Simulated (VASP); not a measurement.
# Li2BeF4 at 3 levels of theory: results, times and hardware

The system is a periodic cell of composition Li2BeF4. A run at the r²SCAN level (42 atoms, 3×3×3 k mesh) took 5.5 min in VASP, on one NVIDIA H100 GPU and 4 MPI ranks on an AMD EPYC 7R13 (Zen 3).

Cell: 42 atoms, space group R-3, edges of 8.184 Å, angles of 107.8°, 10.62 Å³ per atom. Single points with forces, stress and field gradients, computed with VASP 6.6.1. Settings: a 3×3×3 k mesh; no spin polarisation.
- PBE (plane waves to 650 eV with PAW (Be, F, Li_sv)): 2.4 min on one NVIDIA H100 GPU and 1 MPI rank on an AMD EPYC 7R13 (Zen 3); gap 7.90 eV, pressure 2.9 GPa, largest force 0.097 eV/Å
- PBEsol (plane waves to 650 eV with PAW (Be, F, Li_sv)): 80 s on one NVIDIA H100 GPU and 1 MPI rank on an AMD EPYC 7R13 (Zen 3); gap 7.81 eV, pressure 0.9 GPa, largest force 0.037 eV/Å
- r²SCAN (plane waves to 720 eV with PAW (Be, F, Li_sv)): 5.5 min on one NVIDIA H100 GPU and 4 MPI ranks on an AMD EPYC 7R13 (Zen 3); gap 8.67 eV, pressure 0.0 GPa, largest force 0.061 eV/Å

No ratio to PBE is drawn for r²SCAN, since the runs differ in hardware and settings. The time of r²SCAN includes a first step with PBE, which took 1.9 min. A busy host probably lengthened the runs of PBE and PBEsol.

Each step of the r²SCAN run was launched with `mpirun -np 4 vasp_std > vasp.out`.

Times are wall-clock times, each measured once on a shared host, where other jobs can slow it. Other jobs may have used the GPU too. Gaps are read on the k mesh, which can miss the band edges. Results belong to these settings; their convergence is not shown here.
